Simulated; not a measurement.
# Timings for C9H10O: BLYP, CCSD(T) and more

C9H10O (SMILES c1ccc2c(c1)CCCO2) has 20 atoms, and is taken here as neutral and with spin multiplicity 1. A run at the CCSD(T)/def2-TZVPP level (450 basis functions) needed 29 s, on one NVIDIA H100 GPU and 4 threads of an AMD EPYC 7R13 (Zen 3).

Neighbour distances: C–O 1.36 to 1.42 Å, C–C 1.38 to 1.52 Å, C–H 1.08 to 1.10 Å. Single points, run with an electronic-structure code. Each one ran with one NVIDIA H100 GPU and 4 threads of an AMD EPYC 7R13 (Zen 3).

| Method | Basis | Energy (hartree) | Correlation energy (hartree) | HOMO–LUMO gap (eV) | Dipole (D) | Wall time | Notes |
| --- | --- | --- | --- | --- | --- | --- | --- |
| BLYP-D4 | def2-TZVPP (450 functions) | −424.22750 | – | 4.15 | – | 3.3 s |  |
| revPBE-D4 | def2-TZVPP (450 functions) | −424.30269 | – | 4.18 | – | 2.9 s |  |
| B97M-V | def2-TZVPP (450 functions) | −424.36257 | – | 4.58 | – | 3.1 s |  |
| r²SCAN-D4 | def2-TZVPP (450 functions) | −424.12524 | – | 4.51 | 1.83 | 4.9 s | also forces |
| HSE06-D4 | def2-TZVPP (450 functions) | −423.85592 | – | 5.33 | – | 8.5 s |  |
| LC-ωPBE | def2-TZVPP (450 functions) | −424.06894 | – | 10.61 | – | 5.0 s |  |
| PBE0-D4 | def2-TZVPP (450 functions) | −423.88079 | – | 6.09 | – | 3.1 s |  |
| B2PLYP | def2-TZVPP (450 functions) | −423.99638 | – | – | – | 7.5 s | 10 frozen orbitals |
| MP2 | def2-QZVPP (870 functions) | −423.45934 | −1.78668 | – | – | 11 s | 10 frozen orbitals |
| RPA@PBE | def2-TZVPP (450 functions) | −424.22245 | −2.66113 | – | – | 19 s | 10 frozen orbitals |
| CCSD(T) | def2-TZVPP (450 functions) | −423.45781 | −1.80310 | – | – | 29 s | 10 frozen orbitals |

No ratio to BLYP-D4/def2-TZVPP is drawn for the higher levels, because of different settings or a GPU on a shared host.

The CCSD(T)/def2-TZVPP run was launched with `dft run in.yaml --threads 4 --pin off --events-out ev --progress --plain --max-ram 66560MiB --backend cuda --devices 0, --max-vram 37GiB`.

Times are wall-clock times, each measured once on a shared host, where other jobs can slow it. Other jobs may have used the GPU too. The program was a development build of December 2026, and later builds may differ in speed. Unless noted, its times include a search for a lower state from other starts. The results hold for the settings shown, and need not be converged.
